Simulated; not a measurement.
# Timings for CCr: PBE, RPA@PBE and more

CCr has 2 atoms, and is taken here as neutral and with spin multiplicity 3, which need not be its ground state. A run at the RPA@PBE/def2-TZVPP level (95 basis functions) finished in 13 s, on one NVIDIA H100 GPU and 2 threads of an AMD EPYC 7R13 (Zen 3).

Neighbour distances: Cr–C 1.69 Å. Single points, computed with an electronic-structure code. Settings: def2-TZVPP (95 functions); unrestricted.

| Method | Energy (hartree) | Correlation energy (hartree) | Dipole (D) | Wall time | Hardware | Notes |
| --- | --- | --- | --- | --- | --- | --- |
| PBE | −1082.13157 | – | – | 8.0 s | 1 × NVIDIA H100 + 2 threads, AMD EPYC 7R13 (Zen 3) |  |
| r²SCAN | −1082.35122 | – | 5.69 | 14 s | 1 × NVIDIA H100 + 2 threads, AMD EPYC 7R13 (Zen 3) | also forces |
| HF | −1081.02476 | – | – | 18 s | 1 thread, AMD EPYC 7R13 (Zen 3) |  |
| B3LYP | −1082.41342 | – | – | 11 s | 1 × NVIDIA H100 + 2 threads, AMD EPYC 7R13 (Zen 3) |  |
| PBE0 | −1082.12684 | – | 5.87 | 10 s | 1 × NVIDIA H100 + 2 threads, AMD EPYC 7R13 (Zen 3) | also forces |
| r²SCAN0 | −1082.30567 | – | – | 12 s | 1 × NVIDIA H100 + 2 threads, AMD EPYC 7R13 (Zen 3) |  |
| B2PLYP | −1082.07487 | – | – | 9.0 s | 1 × NVIDIA H100 + 2 threads, AMD EPYC 7R13 (Zen 3) | 10 frozen orbitals |
| RPA@PBE | −1081.45326 | −0.59865 | – | 13 s | 1 × NVIDIA H100 + 2 threads, AMD EPYC 7R13 (Zen 3) | 10 frozen orbitals |

No ratio to PBE is drawn for the higher levels, because of different settings or searches for a lower state. ⟨S²⟩ of the unrestricted determinant reaches 4.69, against 2.00 for a pure spin state. A busy host probably lengthened the run of RPA@PBE.

The RPA@PBE run was launched with `dft run in.yaml --threads 2 --pin off --events-out ev --progress --plain --max-ram 16896MiB --backend cuda --devices 0, --max-vram 18GiB`.

Each time is the wall time of a single run on a shared host, where other jobs can slow it. Other jobs may have used the GPU too. The times of the program are those of a development build of December 2026. Unless noted, its times include a search for a lower state from other starts. The results hold for the settings shown, and need not be converged.
